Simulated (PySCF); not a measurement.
# What CAM-B3LYP and PBE0 cost for C6H4N2S

C6H4N2S (SMILES c1ccc2nsnc2c1) has 13 atoms, and is taken here as neutral and with spin multiplicity 1. An NMR calculation at the PBE0/pcSseg-1 level (180 basis functions) needed 32 s in PySCF, on 1 thread of an Arm Neoverse V1.

Neighbour distances: N–S 1.61 Å, C–N 1.33 Å, C–C 1.37 to 1.44 Å, C–H 1.08 Å. NMR calculations with field gradients and fields on a grid, run with PySCF 2.14.0 (with in-house routines). Settings: density fitting. Hardware for each run: 1 thread of an Arm Neoverse V1.

| Method | Basis | Mean C shielding (ppm) | Mean H shielding (ppm) | HOMO–LUMO gap (eV) | Wall time | Notes |
| --- | --- | --- | --- | --- | --- | --- |
| CAM-B3LYP | MINI (53 functions) | 111.2 | 21.63 | 7.12 | 12 s |  |
| PBE0 | pcSseg-1 (180 functions) | 46.6 | 23.44 | 4.70 | 32 s | also a triplet excitation |

No cost ratio is given, since the runs differ in settings.

Times are wall-clock times, each measured once on a host shared with other jobs, which makes it rough. Results belong to these settings; their convergence is not shown here.
